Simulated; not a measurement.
# What PBE and CCSDT(Q) cost for CHGaP

CHGaP has 4 atoms, and is taken here as neutral and with spin multiplicity 2. A run at the CCSDT(Q)/cc-pVDZ level (64 basis functions) took 3.2 min, on 1 thread of an Arm Neoverse V1. Every run below took under five minutes.

Neighbour distances: Ga–C 2.02 Å, C–P 1.63 Å, P–H 1.44 Å. Single points, run with an electronic-structure code. Settings: cc-pVDZ (64 functions). Each run used 1 thread of an Arm Neoverse V1.

| Method | Energy (hartree) | Correlation energy (hartree) | Wall time | Notes |
| --- | --- | --- | --- | --- |
| PBE | −2304.28245 | – | 3.9 s | unrestricted |
| r²SCAN | −2304.71509 | – | 8.0 s | unrestricted |
| HF | −2302.32685 | – | 7.0 s | unrestricted |
| B3LYP | −2304.85141 | – | 3.6 s | unrestricted |
| PBE0 | −2304.34712 | – | 4.5 s | unrestricted |
| ωB97M-V | −2304.64179 | – | 18 s | unrestricted |
| B2PLYP | −2304.19041 | – | 7.0 s | 20 frozen orbitals; unrestricted |
| MP2 | −2302.56718 | −0.24033 | 11 s | 20 frozen orbitals; unrestricted; also forces |
| RPA@PBE | −2302.75825 | −0.48286 | 4.9 s | 20 frozen orbitals; unrestricted |
| MRCISD+Q(9,9) | −2302.63545 | – | 29 s | frozen core; restricted open-shell |
| CCSD(T) | −2302.63437 | −0.30752 | 40 s | 20 frozen orbitals; unrestricted |
| CCSDT(Q) | −2302.63838 | −0.31152 | 3.2 min | 20 frozen orbitals; unrestricted |

No ratio to PBE is drawn for the higher levels, because of different settings or searches for a lower state. ⟨S²⟩ of the unrestricted determinant reaches 1.18, against 0.75 for a pure spin state. CCSDT(Q) lies 4.01 millihartree below CCSD(T). The T1 diagnostic reaches 0.072, so coupled cluster is less dependable here than usual.

The CCSDT(Q) run was launched with `dft run in.yaml --threads 1 --pin off --events-out ev --progress --plain --max-ram 2393MiB`.

Times are wall-clock times, each measured once on a host shared with other jobs, which makes it rough. The times of the program are those of a development build of December 2026. Unless noted, its times include a search for a lower state from other starts. The results hold for the settings shown, and need not be converged.
